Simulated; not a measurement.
# How long does PBE0 take for C11H13OTi?

C11H13OTi has 26 atoms, and is taken here with a charge of −1 and with spin multiplicity 1. A run at the PBE0-D4/def2-TZVP level (495 basis functions) needed 7.0 s, on one NVIDIA H100 GPU and 2 threads of an AMD EPYC 7R13 (Zen 3).

Neighbour distances include: Ti–O 1.83 Å, Ti–C 2.36 to 2.43 Å, C–O 1.38 Å, C–C 1.42 Å. Single points, run with an electronic-structure code. Settings: def2-TZVP (495 functions); no search from other starts; density fitting. Each one ran with one NVIDIA H100 GPU and 2 threads of an AMD EPYC 7R13 (Zen 3).
- BLYP-D4 (started from an earlier run): 6.0 s; energy −1351.80854 hartree, HOMO–LUMO gap 0.76 eV
- PBE-D4 (started from an earlier run): 6.0 s; energy −1351.11854 hartree, HOMO–LUMO gap 0.76 eV
- PBE0-D4: 7.0 s; energy −1351.17112 hartree, HOMO–LUMO gap 2.37 eV

No ratio to PBE-D4 is drawn for PBE0-D4, since the runs differ in settings. The highest filled level lies above zero in at least one run, where the extra charge is then held only by the finite basis.

The PBE0-D4 run was launched with `dft run in.yaml --threads 2 --pin off --events-out ev --progress --plain --max-ram 32768MiB --backend cuda --devices 0, --max-vram 18GiB`.

Times are wall-clock times, each measured once on a shared host, where other jobs can slow it. Other jobs may have used the GPU too. The times of the program are those of a development build of December 2026. Results belong to these settings; their convergence is not shown here.
